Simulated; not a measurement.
# What PBE and CCSD(T) cost for CH5AlBO

CH5AlBO has 9 atoms, and is taken here with a charge of +1 and with spin multiplicity 1. A run at the CCSD(T)/def2-TZVPP level (205 basis functions) took 57 s, on 2 threads of an Arm Neoverse V2. Every run below took under a minute.

Neighbour distances include: Al–O 1.91 Å, Al–C 1.93 Å, Al–B 2.42 Å, B–O 1.43 Å. Single points, computed with an electronic-structure code. Settings: def2-TZVPP (205 functions). Hardware for each run: 2 threads of an Arm Neoverse V2.

| Method | Energy (hartree) | Correlation energy (hartree) | HOMO–LUMO gap (eV) | Wall time | Notes |
| --- | --- | --- | --- | --- | --- |
| PBE-D4 | −383.15897 | – | – | 2.6 s |  |
| r²SCAN-D4 | −383.36962 | – | – | 5.5 s |  |
| B3LYP-D4 | −383.51512 | – | – | 3.0 s |  |
| PBE0-D4 | −383.19795 | – | 7.05 | 3.1 s |  |
| ωB97M-V | −383.40248 | – | – | 10 s |  |
| CCSD(T) | −382.75342 | −0.61850 | – | 57 s | 8 frozen orbitals |

At the same numerical settings on the same kind of machine, r²SCAN-D4 took about 2.1 times as long as PBE-D4, ωB97M-V about 3.8 times and CCSD(T) about 22 times.

The CCSD(T) run was launched with `dft run in.yaml --threads 2 --pin off --events-out ev --progress --plain --max-ram 4352MiB`.

Times are wall-clock times, each measured once on a host shared with other jobs, which makes it rough. The times of the program are those of a development build of December 2026. Unless noted, its times include a search for a lower state from other starts. Results belong to these settings; their convergence is not shown here.
